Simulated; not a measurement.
# What r²SCAN and CCSD(T) cost for C2H9InN

C2H9InN (SMILES C[CH2][InH][NH3+]) has 13 atoms, and is taken here with a charge of +1 and with spin multiplicity 1. A run at the CCSD(T)/def2-SVP level (113 basis functions) finished in 16 s, on 2 threads of an Arm Neoverse V1. Every run below took under a minute.

Neighbour distances include: In–N 2.42 Å, In–C 2.19 Å, C–C 1.54 Å, In–H 1.72 Å. Single points, computed with an electronic-structure code. Settings: core potential. Each run used 2 threads of an Arm Neoverse V1.

| Method | Basis | Energy (hartree) | Correlation energy (hartree) | HOMO–LUMO gap (eV) | Wall time | Notes |
| --- | --- | --- | --- | --- | --- | --- |
| PBE0 | def2-TZVPD (248 functions) | −326.17537 | – | 6.12 | 10 s | also forces |
| MP2 | def2-TZVPP (269 functions) | −325.34641 | −0.86371 | – | 7.2 s | 7 frozen orbitals |
| CCSD(T) | def2-SVP (113 functions) | −324.95589 | −0.63177 | – | 16 s | 7 frozen orbitals |

No ratio to PBE0/def2-TZVPD is drawn for MP2/def2-TZVPP or CCSD(T)/def2-SVP, since the runs differ in settings.

Another geometry was used too. Neighbour distances include: In–N 2.48 Å, In–C 2.31 Å, C–C 1.50 Å, In–H 1.78 Å. Single point, run with an electronic-structure code. Settings: def2-SVP (113 functions); no search from other starts; core potential. r²SCAN-D4 took 2.3 s on 2 threads of an Arm Neoverse V1. Result: energy −326.15835 hartree.

The CCSD(T)/def2-SVP run was launched with `dft run input.yaml --threads 2 --pin off --max-ram 4350MiB --events-out events.jsonl --progress --plain --runs-dir runs`.

Times are wall-clock times, each measured once on a host shared with other jobs, which makes it rough. The program was a development build of December 2026, and later builds may differ in speed. Unless noted, its times include a search for a lower state from other starts. The results hold for the settings shown, and need not be converged.
